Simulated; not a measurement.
# Timings for Ta2N3: PBE, r²SCAN and more

The system is a periodic cell of composition Ta2N3. A relaxation of cell and atoms at the r²SCAN level (40 atoms, 6×6×6 k mesh) needed 85 s, on 8 threads of an Intel Xeon 6975P-C (Granite Rapids). Every run below took under five minutes.

Starting cell: 40 atoms, space group Ia-3, edges of 8.492 Å, angles of 109.5°, 11.78 Å³ per atom. Relaxations of cell and atoms, computed with an electronic-structure code. Settings: a 6×6×6 k mesh; no spin polarisation. Each run used 8 threads of an Intel Xeon 6975P-C (Granite Rapids).

| Method | Basis | Relaxed volume (Å³/atom) | Gap (eV) | Wall time |
| --- | --- | --- | --- | --- |
| PBE-D3(BJ) | PAW, 420 eV | 11.58 | none | 85 s |
| PBEsol | PAW, 420 eV | 11.48 | none | 78 s |
| r²SCAN | PAW, 500 eV | 11.61 | none | 85 s |

No ratio to PBE-D3(BJ) is drawn for r²SCAN, since the runs differ in settings.

The r²SCAN run was launched with `dft run input.yaml --threads 8 --pin off --max-ram 22528MiB --backend cpu --events-out ev --progress --plain --runs-dir out`.

Times are wall-clock times, each measured once on a shared host, where other jobs can slow it. The times of the program are those of a development build of December 2026. The results hold for the settings shown, and need not be converged.
